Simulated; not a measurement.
Na4O3 at 9 levels of theory: results, times and hardware

Na4O3 has 7 atoms, and is taken here with a charge of −1 and with spin multiplicity 2. A run at the CCSD(T)/def2-SVPD level (141 basis functions) finished in 5.0 min, on 4 threads of an Arm Neoverse V2, building on an earlier run. Every run below took under ten minutes.

Neighbour distances: Na–Na 2.77 to 3.93 Å, Na–O 2.10 to 2.36 Å, O–O 1.52 Å. Single points, run with an electronic-structure code. Settings: unrestricted; no search from other starts. Each one ran with 4 threads of an Arm Neoverse V2.

Method      Basis                       Energy (hartree)  Correlation energy (hartree)  Wall time  Notes
PBE-D4      def2-TZVPD (260 functions)  −874.30110        –                             17 s       started from an earlier run; also forces
revPBE-D4   def2-TZVPD (260 functions)  −874.75408        –                             14 s       started from an earlier run
r²SCAN-D4   def2-TZVPD (260 functions)  −874.75084        –                             55 s       started from an earlier run
HF          STO-3G (51 functions)       −860.27392        –                             0.35 s
PBE0-D4     def2-TZVPD (260 functions)  −874.31769        –                             20 s       started from an earlier run
r²SCANh-D4  def2-TZVPD (260 functions)  −874.71411        –                             31 s       started from an earlier run
ωB97X-V     def2-TZVPD (260 functions)  −874.74089        –                             33 s       started from an earlier run
MP2         def2-TZVPD (260 functions)  −873.54511        −1.49481                      15 s       7 frozen orbitals; started from an earlier run
CCSD(T)     def2-SVPD (141 functions)   −872.29074        −0.72948                      5.0 min    7 frozen orbitals; started from an earlier run

No ratio to PBE-D4/def2-TZVPD is drawn for the higher levels, since the runs differ in settings. The highest filled level lies above zero in at least one run, where the extra charge is then held only by the finite basis.

The CCSD(T)/def2-SVPD run was launched with:
    dft run in.yaml --threads 4 --pin off --events-out ev --progress --plain --max-ram 4787MiB

Times are wall-clock times, each measured once on a shared host, where other jobs can slow it. The times of the program are those of a development build of December 2026. Results belong to these settings; their convergence is not shown here.
